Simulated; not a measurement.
Timings for Ga3: PBE, RPA@PBE and more

Ga3 has 3 atoms, and is taken here with a charge of −1 and with spin multiplicity 3, which need not be its ground state. A run at the RPA@PBE/def2-TZVPD level (162 basis functions) finished in 4.8 s, on 4 threads of an Arm Neoverse V2, building on an earlier run.

Neighbour distances: Ga–Ga 2.49 to 2.78 Å. Single points, run with an electronic-structure code. Settings: unrestricted; no search from other starts. Each one ran with 4 threads of an Arm Neoverse V2.

Method     Basis                       Energy (hartree)  Correlation energy (hartree)  Wall time  Notes
PBE-D4     def2-TZVPD (162 functions)  −5773.73676       –                             3.5 s      started from an earlier run
B97M-V     def2-TZVPD (162 functions)  −5773.47249       –                             46 s       started from an earlier run
r²SCAN-D4  def2-TZVPD (162 functions)  −5774.56450       –                             34 s       started from an earlier run
HF         STO-3G (54 functions)       −5702.99903       –                             6.5 s
BHLYP-D4   def2-TZVPD (162 functions)  −5774.51239       –                             13 s       started from an earlier run
HSE06-D4   def2-TZVPD (162 functions)  −5773.83858       –                             9.0 s      started from an earlier run
PBE0-D4    def2-TZVPD (162 functions)  −5773.83887       –                             10 s       started from an earlier run
MP2        def2-TZVPD (162 functions)  −5770.37810       −0.62047                      13 s       27 frozen orbitals; started from an earlier run
RPA@PBE    def2-TZVPD (162 functions)  −5770.64826       −0.97630                      4.8 s      27 frozen orbitals; started from an earlier run

No ratio to PBE-D4/def2-TZVPD is drawn for the higher levels, because of a start from an earlier run. The highest filled level lies above zero in at least one run, where the extra charge is then held only by the finite basis. ⟨S²⟩ of the unrestricted determinant reaches 3.47, against 2.00 for a pure spin state.

The RPA@PBE/def2-TZVPD run was launched with:
    dft run in.yaml --threads 4 --pin off --events-out ev --progress --plain --max-ram 3916MiB

Times are wall-clock times, each measured once on a host shared with other jobs, which makes it rough. The program was a development build of December 2026, and later builds may differ in speed. Results belong to these settings; their convergence is not shown here.
